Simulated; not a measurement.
Timings for AlSi2H4F: r²SCAN, CCSD(T) and more

AlSi2H4F (SMILES [F][Al+][SiH-][SiH3]) has 8 atoms, and is taken here as neutral and with spin multiplicity 1. A run at the CCSD(T)/def2-SVP level (88 basis functions) finished in 9.6 s, on 1 thread of an Intel Xeon at 2.5 GHz (Skylake/Cascade Lake). Every run below took under a minute.

Neighbour distances: Si–Si 2.46 Å, Al–Si 2.35 Å, Al–F 1.68 Å, Si–H 1.50 to 1.59 Å. Single points, computed with an electronic-structure code. Hardware for each run: 1 thread of an Intel Xeon at 2.5 GHz (Skylake/Cascade Lake).

Method   Basis                       Energy (hartree)  Correlation energy (hartree)  HOMO–LUMO gap (eV)  Dipole (D)  Wall time  Notes
PBE0     def2-TZVPD (205 functions)  −923.30539        –                             4.77                0.83        23 s       also forces
MP2      def2-TZVPP (213 functions)  −922.20851        −0.57625                      –                   –           16 s       16 frozen orbitals
CCSD(T)  def2-SVP (88 functions)     −921.72122        −0.50882                      –                   –           9.6 s      16 frozen orbitals

No ratio to PBE0/def2-TZVPD is drawn for MP2/def2-TZVPP or CCSD(T)/def2-SVP, since the runs differ in settings.

Another geometry was used too. Neighbour distances: Si–Si 2.34 Å, Al–Si 2.37 Å, Al–F 1.67 Å, Si–H 1.47 to 1.54 Å. Single point, computed with an electronic-structure code. Settings: def2-SVP (88 functions); no search from other starts. r²SCAN-D4 took 4.2 s on 1 thread of an Intel Xeon at 2.5 GHz (Skylake/Cascade Lake). Result: energy −923.21764 hartree, HOMO–LUMO gap 3.11 eV.

The CCSD(T)/def2-SVP run was launched with:
    dft run input.yaml --threads 1 --pin off --max-ram 2610MiB --events-out events.jsonl --progress --plain --runs-dir runs

Each time is the wall time of a single run on a host shared with other jobs, which makes it rough. The times of the program are those of a development build of December 2026. Unless noted, its times include a search for a lower state from other starts. Results belong to these settings; their convergence is not shown here.
